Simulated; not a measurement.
# How long does CCSD(T) take for CH4Cl4OTi?

CH4Cl4OTi has 11 atoms, and is taken here as neutral and with spin multiplicity 1. A run at the CCSD(T)/def2-TZVPP level took 5.7 min, on 8 threads of an Intel Xeon 6975P-C (Granite Rapids). Every run below took under ten minutes.

Neighbour distances include: Ti–Cl 2.16 to 2.69 Å, Ti–O 1.88 Å, C–O 1.41 Å, Ti–H 2.29 Å. The geometry comes from a search for a transition state. Single points, computed with an electronic-structure code. Settings: def2-TZVPP. Each one ran with 8 threads of an Intel Xeon 6975P-C (Granite Rapids).

| Method | Energy (hartree) | Dipole (D) | Wall time | Notes |
| --- | --- | --- | --- | --- |
| LDA | −2797.50376 | 3.59 | 1.6 s | also forces |
| PBE-D4 | −2805.28814 | 3.53 | 2.0 s | also forces |
| B97M-V | −2805.65877 | 3.57 | 6.8 s | also forces |
| r²SCAN-D4 | −2806.17403 | 3.64 | 3.1 s | also forces |
| B3LYP-D4 | −2806.46104 | 3.58 | 4.6 s | also forces |
| PBE0-D4 | −2805.43294 | 3.60 | 4.6 s | also forces |
| ωB97M-V | −2806.15259 | 3.58 | 8.6 s | also forces |
| PBE-QIDH | −2804.95995 | – | 5.3 s |  |
| MP2 | −2803.42182 | – | 4.1 s |  |
| CCSD(T) | −2803.56488 | – | 5.7 min |  |

On like hardware and at like settings, r²SCAN-D4 took about 1.6 times as long as PBE-D4, and ωB97M-V about 4.3 times. No ratio to PBE-D4 is drawn for PBE-QIDH, MP2 or CCSD(T), since the runs differ in settings.

The CCSD(T) run was launched with `dft run input.yaml --threads 8 --pin off --max-ram 18432MiB --backend cpu --events-out ev --progress --plain --runs-dir out`.

Times are wall-clock times, each measured once on a shared host, where other jobs can slow it. The program was a development build of December 2026, and later builds may differ in speed. Unless noted, its times include a search for a lower state from other starts. The results hold for the settings shown, and need not be converged.
